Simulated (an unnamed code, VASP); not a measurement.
# How long does HSE06 take for TiB64N64?

The system is a supercell of composition TiB64N64. A run at the HSE06 level (129 atoms, 1×1×1 shifted k mesh) needed 21 s in the unnamed code, on one NVIDIA H100 GPU and 4 threads of an AMD EPYC 7R13 (Zen 3).

Cell: 129 atoms, edges of 9.953, 9.953 and 12.991 Å, angles of 90°, 90° and 120°, 8.64 Å³ per atom. Single points with forces, run with the unnamed code. Settings: a 1×1×1 shifted k mesh; no spin polarisation. Each run used one NVIDIA H100 GPU and 4 threads of an AMD EPYC 7R13 (Zen 3).

| Method | Basis | Gap (eV) | Largest force (eV/Å) | Wall time |
| --- | --- | --- | --- | --- |
| r²SCAN | PAW (an earlier set), 500 eV | 0.94 | 0.086 | 3.5 s |
| HSE06 | PAW (an earlier set), 420 eV | 2.01 | 0.117 | 21 s |

No cost ratio is given, since the runs differ in settings.

Cell: 129 atoms, edges of 9.953, 9.953 and 12.991 Å, angles of 90°, 90° and 120°, 8.64 Å³ per atom. Its atoms' positions may differ from those above. Single point with forces and stress, run with VASP 6.6.1. Settings: plane waves to 520 eV with PAW (B, N, Ti_sv); a 1×1×1 shifted k mesh; no spin polarisation. PBE result: gap 0.33 eV, pressure 8.8 GPa, largest force 0.159 eV/Å.

A busy host probably lengthened the run of PBE.

Times are wall-clock times, each measured once on a host shared with other jobs, which makes it rough. Other jobs may have used the GPU too. The times of the unnamed code are those of a development build of December 2026. Gaps lie between the cell's highest filled and lowest empty level on the k mesh. The 1×1×1 mesh is coarse, and a denser one would cost more. Results belong to these settings; their convergence is not shown here.
